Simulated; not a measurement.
# The cost of calculations on In32CAs31

The system is a supercell of composition In32CAs31 with a charge of −1 per cell. A run at the HSE06 level (64 atoms, 1×1×1 shifted k mesh) finished in 78 s, on one NVIDIA GB300 GPU and 8 threads of an Arm Neoverse V2.

Cell: 64 atoms, edges of 12.175 Å, angles of 90°, 28.20 Å³ per atom. Single point with forces, populations and analysis of states, computed with an electronic-structure code. Settings: plane waves to 420 eV with PAW; a 1×1×1 shifted k mesh; no spin polarisation; symmetry off. HSE06 took 78 s on one NVIDIA GB300 GPU and 8 threads of an Arm Neoverse V2. Result: largest force 0.033 eV/Å.

At one k point in this cell, the results of HSE06 may be off.

Starting cell: 64 atoms, edges of 12.175 Å, angles of 90°, 28.20 Å³ per atom. Its atoms' positions may differ from those above. Relaxation of the atoms, run with an electronic-structure code. Further output: populations. Settings: plane waves to 420 eV with PAW; a 1×1×1 shifted k mesh; no spin polarisation; symmetry off. PBEsol took 12 s on one NVIDIA GB300 GPU and 8 threads of an Arm Neoverse V2. Result: gap 1.02 eV.

The HSE06 run was launched with `dft run in.yaml --threads 8 --pin off --max-ram 118750MiB --runs-dir r --events-out ev --progress --plain --backend cuda --devices 0,`.

Each time is the wall time of a single run on a host shared with other jobs, which makes it rough. Other jobs may have used the GPU too. The times of the program are those of a development build of December 2026. Gaps lie between the cell's highest filled and lowest empty level on the k mesh. The results hold for the settings shown, and need not be converged.
